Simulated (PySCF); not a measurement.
Timings for C5H3F3O2: OPBE and PBE0

C5H3F3O2 (SMILES O=C1CC=C(C(F)(F)F)O1) has 13 atoms, and is taken here as neutral and with spin multiplicity 1. A TDDFT calculation at the PBE0/def2-SVPD level (239 basis functions) finished in 42 s in PySCF, on 1 thread of an Arm Neoverse V2.

Neighbour distances: C–F 1.34 Å, C–O 1.19 to 1.37 Å, C–C 1.33 to 1.52 Å, C–H 1.07 to 1.09 Å. TDDFT calculations with polarisability, computed with PySCF 2.14.0 (with in-house routines). Settings: density fitting. Each run used 1 thread of an Arm Neoverse V2.

Method  Basis                      Lowest singlet excitation (eV)  HOMO–LUMO gap (eV)  Wall time  Notes
OPBE    cc-pVDZ (155 functions)    4.89                            4.56                17 s       1 singlet; Tamm–Dancoff
PBE0    def2-SVPD (239 functions)  5.53                            6.69                42 s       6 singlets and 2 triplets

No ratio is drawn from the two times, since the runs differ in settings.

Times are wall-clock times, each measured once on a shared host, where other jobs can slow it. Results belong to these settings; their convergence is not shown here.
